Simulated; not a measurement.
# The cost of calculations on C2H6Cl2Si

C2H6Cl2Si (SMILES CC([SiH3])(Cl)Cl) has 11 atoms, and is taken here as neutral and with spin multiplicity 1. A run at the CCSD(T)/def2-TZVPP level (272 basis functions) needed 3.6 min, on 4 threads of an Arm Neoverse V1. Every run below took under five minutes.

Neighbour distances include: C–Cl 1.79 Å, Si–C 1.90 Å, C–C 1.51 Å, Si–H 1.48 to 1.49 Å. Single points, run with an electronic-structure code. Hardware for each run: 4 threads of an Arm Neoverse V1.

| Method | Basis | Energy (hartree) | Correlation energy (hartree) | HOMO–LUMO gap (eV) | Dipole (D) | Wall time | Notes |
| --- | --- | --- | --- | --- | --- | --- | --- |
| LDA | def2-TZVPP (272 functions) | −1284.88540 | – | 5.36 | – | 1.6 s |  |
| BLYP-D4 | def2-TZVPP (272 functions) | −1289.73977 | – | 5.46 | – | 2.6 s |  |
| B97M-V | def2-TZVPP (272 functions) | −1289.46533 | – | 6.07 | – | 12 s |  |
| r²SCAN-D4 | def2-TZVPP (272 functions) | −1289.64248 | – | 5.94 | 1.87 | 6.0 s | also forces |
| BHLYP-D4 | def2-TZVPP (272 functions) | −1289.73657 | – | 10.06 | – | 4.4 s |  |
| HSE06-D4 | def2-TZVPP (272 functions) | −1289.23506 | – | 7.00 | – | 4.6 s |  |
| PBE0-D4 | def2-TZVPP (272 functions) | −1289.26278 | – | 7.78 | – | 4.4 s |  |
| PBE-QIDH | def2-TZVPP (272 functions) | −1288.99294 | – | – | – | 7.5 s | 17 frozen orbitals |
| MP2 | def2-QZVPP (504 functions) | −1288.18374 | −0.92971 | – | – | 28 s | 17 frozen orbitals |
| RPA@PBE | def2-TZVPP (272 functions) | −1288.61210 | −1.45975 | – | – | 6.5 s | 17 frozen orbitals |
| CCSD(T) | def2-TZVPP (272 functions) | −1288.17921 | −0.96332 | – | – | 3.6 min | 17 frozen orbitals |

On like hardware and at like settings, PBE-QIDH/def2-TZVPP took about 4.6 times as long as LDA/def2-TZVPP, RPA@PBE/def2-TZVPP about 3.9 times and CCSD(T)/def2-TZVPP about 130 times. No ratio to LDA/def2-TZVPP is drawn for r²SCAN-D4/def2-TZVPP or MP2/def2-QZVPP, since the runs differ in settings.

Each time is the wall time of a single run on a host shared with other jobs, which makes it rough. The times of the program are those of a development build of December 2026. Unless noted, its times include a search for a lower state from other starts. Results belong to these settings; their convergence is not shown here.
